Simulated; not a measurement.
# C5H12Ge: results and run times by method

C5H12Ge (SMILES C=C(C)C[CH2][GeH3]) has 18 atoms, and is taken here as neutral and with spin multiplicity 1. A run at the r²SCAN-D4/def2-SVP level (162 basis functions) took 1.8 s, on 4 threads of an Intel Xeon Platinum 8259CL (Cascade Lake). Every run below took under ten seconds.

Neighbour distances: Ge–C 1.97 Å, C–C 1.32 to 1.53 Å, Ge–H 1.49 to 1.50 Å, C–H 1.08 to 1.09 Å. Single points, computed with an electronic-structure code. Each run used 4 threads of an Intel Xeon Platinum 8259CL (Cascade Lake).
- r²SCAN-D4 (def2-SVP, 162 functions; no search from other starts): 1.8 s; energy −2274.18745 hartree
- HF (STO-3G, 55 functions): 0.44 s; energy −2245.76123 hartree

No ratio is drawn from the two times, since the runs differ in settings.

The r²SCAN-D4/def2-SVP run was launched with `dft run input.yaml --threads 4 --pin off --max-ram 7830MiB --events-out events.jsonl --progress --plain --runs-dir runs`.

Each time is the wall time of a single run on a shared host, where other jobs can slow it. The times of the program are those of a development build of December 2026. Unless noted, its times include a search for a lower state from other starts. The results hold for the settings shown, and need not be converged.
